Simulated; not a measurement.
# RbAgCl3: results and run times by method

The system is a crystal of composition RbAgCl3. A relaxation of cell and atoms at the r²SCAN level (5 atoms, 8×8×8 k mesh) finished in 12 min, on 1 thread of an Arm Neoverse V2.

Starting cell: 5 atoms, space group Pm, edges of 5.167, 5.165 and 5.169 Å, angles of 90°, 90.1° and 90°, 27.59 Å³ per atom. Relaxations of cell and atoms, computed with an electronic-structure code. Settings: an 8×8×8 k mesh; no spin polarisation. Hardware for each run: 1 thread of an Arm Neoverse V2.
- PBE (plane waves to 420 eV with PAW): 4.4 min; relaxed volume 27.29 Å³/atom, no gap
- r²SCAN (plane waves to 500 eV with PAW): 12 min; relaxed volume 26.32 Å³/atom, no gap

No ratio is drawn from the two times, since the runs differ in settings.

The r²SCAN run was launched with `dft run input.yaml --threads 1 --pin off --max-ram 2560MiB --backend cpu --events-out ev --progress --plain --runs-dir out`.

Times are wall-clock times, each measured once on a shared host, where other jobs can slow it. The program was a development build of December 2026, and later builds may differ in speed. Results belong to these settings; their convergence is not shown here.
